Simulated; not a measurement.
# What HF and r²SCAN cost for C4H6ClF

C4H6ClF (SMILES FC(Cl)C1CC1) has 12 atoms, and is taken here as neutral and with spin multiplicity 1. A run at the r²SCAN-D4/def2-SVP level (118 basis functions) needed 1.1 s, on 2 threads of an Intel Xeon 6975P-C (Granite Rapids). Every run below took under ten seconds.

Neighbour distances: C–Cl 1.80 Å, C–F 1.36 Å, C–C 1.50 Å, C–H 1.08 to 1.10 Å. Single points, run with an electronic-structure code. Each run used 2 threads of an Intel Xeon 6975P-C (Granite Rapids).
- r²SCAN-D4 (def2-SVP, 118 functions; no search from other starts): 1.1 s; energy −715.54658 hartree
- HF (STO-3G, 40 functions): 0.14 s; energy −705.70004 hartree

No ratio is drawn from the two times, since the runs differ in settings.

The r²SCAN-D4/def2-SVP run was launched with `dft run input.yaml --threads 2 --pin off --max-ram 4350MiB --events-out events.jsonl --progress --plain --runs-dir runs`.

Each time is the wall time of a single run on a shared host, where other jobs can slow it. The program was a development build of December 2026, and later builds may differ in speed. Unless noted, its times include a search for a lower state from other starts. The results hold for the settings shown, and need not be converged.
